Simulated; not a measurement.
What HF and r²SCANh cost for WH6OBrF

WH6OBrF has 10 atoms, and is taken here as neutral and with spin multiplicity 1. A geometry optimisation at the r²SCANh-D4/def2-SVP level (122 basis functions) finished in 1.9 min, on 4 threads of an Arm Neoverse V2. Every run below took under five minutes.

Neighbour distances at the start include: W–F 1.87 Å, W–O 1.92 Å, W–H 1.67 to 1.69 Å, Br–H 1.50 Å. No bond of normal length joins WH5OF and HBr, which come within 2.21 Å. Geometry optimisation, run with an electronic-structure code. Settings: def2-SVP (122 functions); core potential. r²SCANh-D4 took 1.9 min on 4 threads of an Arm Neoverse V2. Result: energy −2819.40090 hartree, dipole 1.72 D.

Neighbour distances at the start include: W–F 1.89 Å, W–O 1.92 Å, W–H 1.65 to 1.68 Å, Br–H 1.49 Å. No bond of normal length joins WH5OF and HBr, which come within 2.21 Å. Geometry optimisation, run with an electronic-structure code. Settings: def2-SVP (122 functions); core potential. HF took 50 s on 2 threads of an Arm Neoverse V1. Result: energy −2816.09138 hartree, dipole 4.32 D.

The r²SCANh-D4 run was launched with:
    dft run input.yaml --threads 4 --pin off --max-ram 5120MiB --backend cpu --events-out ev --progress --plain --runs-dir out

Times are wall-clock times, each measured once on a shared host, where other jobs can slow it. The program was a development build of December 2026, and later builds may differ in speed. Unless noted, its times include a search for a lower state from other starts. The results hold for the settings shown, and need not be converged.
